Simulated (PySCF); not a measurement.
# The cost of calculations on AsH3Br

AsH3Br has 5 atoms, and is taken here as neutral and with spin multiplicity 2. A run at the CCSD(T)/def2-SVP level (79 basis functions) took 31 s in PySCF, on 4 threads of an Intel Xeon Platinum 8259CL (Cascade Lake). Every run below took under five minutes.

Neighbour distances: As–H 1.51 to 1.52 Å. No bond of normal length joins AsH3 and Br, which come within 2.70 Å. Single points, computed with PySCF 2.14.0. Settings: unrestricted; density fitting. Each run used 4 threads of an Intel Xeon Platinum 8259CL (Cascade Lake).

| Method | Basis | Energy (hartree) | Correlation energy (hartree) | Wall time | Notes |
| --- | --- | --- | --- | --- | --- |
| PBE-QIDH | def2-TZVPP (138 functions) | −4810.53004 | – | 61 s | 23 frozen orbitals |
| MP2 | def2-TZVPP (138 functions) | −4808.75143 | −0.43308 | 14 s | 23 frozen orbitals |
| CCSD(T) | def2-SVP (79 functions) | −4808.11883 | −0.39653 | 31 s | 23 frozen orbitals |

No ratio to PBE-QIDH/def2-TZVPP is drawn for MP2/def2-TZVPP or CCSD(T)/def2-SVP, because of different settings or possibly different loads on the hosts.

Neighbour distances: As–H 1.51 to 1.52 Å. No bond of normal length joins AsH3 and Br, which come within 2.70 Å. The geometry comes from a search for a transition state. Single points, run with PySCF 2.14.0. Settings: def2-TZVPP (138 functions); unrestricted; density fitting. Hardware for each run: 1 thread of an AMD EPYC 7R43 (Zen 3).

| Method | Energy (hartree) | Dipole (D) | Wall time |
| --- | --- | --- | --- |
| PBE-D4 | −4811.05757 | 3.09 | 18 s |
| r²SCAN-D4 | −4811.75694 | 2.84 | 29 s |
| PBE0-D4 | −4811.21019 | 2.55 | 2.1 min |

With matching settings and hardware, r²SCAN-D4 took about 1.7 times as long as PBE-D4, and PBE0-D4 about 7.2 times.

The CCSD(T)/def2-SVP run was launched with `python input.py`.

Times are wall-clock times, each measured once on a shared host, where other jobs can slow it. The results hold for the settings shown, and need not be converged.
